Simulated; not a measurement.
Timings for KH3O4: PBE, CCSD(T) and more

KH3O4 (SMILES OOO.[OH][K]) has 8 atoms, and is taken here as neutral and with spin multiplicity 1. A run at the CCSD(T)/6-31G* level (101 basis functions) took 39 s, on 1 thread of an Intel Xeon at 2.5 GHz (Skylake/Cascade Lake). Every run below took under a minute.

Neighbour distances: K–O 2.21 Å, O–O 1.39 Å, O–H 0.95 to 0.97 Å. No bond of normal length joins KHO and H2O3, which come within 2.46 Å. Single points, computed with an electronic-structure code. Settings: 6-31G* (101 functions). Hardware for each run: 1 thread of an Intel Xeon at 2.5 GHz (Skylake/Cascade Lake).

Method      Energy (hartree)  Correlation energy (hartree)  Wall time  Notes
PBE-D3(BJ)  −901.88783        –                             4.8 s
SVWN5       −898.53335        –                             3.6 s
B97M-V      −902.15584        –                             26 s
HF          −900.09081        –                             3.6 s
B3LYP-D4    −902.41958        –                             8.4 s
PBE0        −901.91090        –                             8.4 s
ωB97M-V     −902.28431        –                             29 s
B2PLYP      −901.97217        –                             13 s       9 frozen orbitals
MP2         −900.96813        −0.87733                      4.2 s      9 frozen orbitals
RPA@PBE     −901.34892        −1.31421                      12 s       9 frozen orbitals
CCSD(T)     −901.02031        −0.92951                      39 s       9 frozen orbitals

With matching settings and hardware, ωB97M-V took about 6.0 times as long as PBE-D3(BJ), B2PLYP about 2.6 times and MP2 about 0.87 times. A ratio under one can come from fewer iterations or a quieter host. No ratio to PBE-D3(BJ) is drawn for RPA@PBE or CCSD(T), because of different settings or searches for a lower state. MP2 gives 94 % of the correlation energy of CCSD(T).

The CCSD(T) run was launched with:
    dft run molecule.yaml --threads 1 --pin off --max-ram 2610MiB --events-out events.jsonl --progress --plain --runs-dir runs

Each time is the wall time of a single run on a shared host, where other jobs can slow it. The program was a development build of December 2026, and later builds may differ in speed. Unless noted, its times include a search for a lower state from other starts. The results hold for the settings shown, and need not be converged.
